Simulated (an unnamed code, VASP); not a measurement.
# Timings for Zn8Ga13Al3O32: HSE06

The system is a periodic cell of composition Zn8Ga13Al3O32. A run at the HSE06 level (56 atoms, 1×1×1 k mesh) took 10 min in VASP, on one NVIDIA H100 GPU and 4 MPI ranks on an AMD EPYC 7R13 (Zen 3).

Cell: 56 atoms, space group C2/m, edges of 8.294 Å, angles of 90°, 10.19 Å³ per atom. Single point with forces and stress, run with VASP 6.6.1. Settings: plane waves to 520 eV with PAW (Al, Ga_d, O, Zn); a 1×1×1 k mesh; no spin polarisation. HSE06 (PRECFOCK = Fast) took 10 min on one NVIDIA H100 GPU and 4 MPI ranks on an AMD EPYC 7R13 (Zen 3). Result: gap 4.79 eV, pressure −0.2 GPa, largest force 0.325 eV/Å.

The time of HSE06 includes a first step with PBE, which took 2.6 min.

Starting cell: 56 atoms, space group P1, edges of 8.293 Å, angles of 90°, 10.18 Å³ per atom. Relaxation of the atoms and part of the cell, run with the unnamed code. Further output: populations. Settings: plane waves to 420 eV with PAW; a 1×1×1 shifted k mesh; no spin polarisation; symmetry off; PBEsol. Result: relaxed volume 10.19 Å³/atom, gap 3.89 eV.

Each step of the HSE06 run was launched with `mpirun -np 4 vasp_gam > vasp.out`.

Times are wall-clock times, each measured once on a host shared with other jobs, which makes it rough. Other jobs may have used the GPU too. The unnamed code was a development build of December 2026. Gaps are read on the k mesh, which can miss the band edges. The 1×1×1 mesh is coarse, and a denser one would cost more. The results hold for the settings shown, and need not be converged.
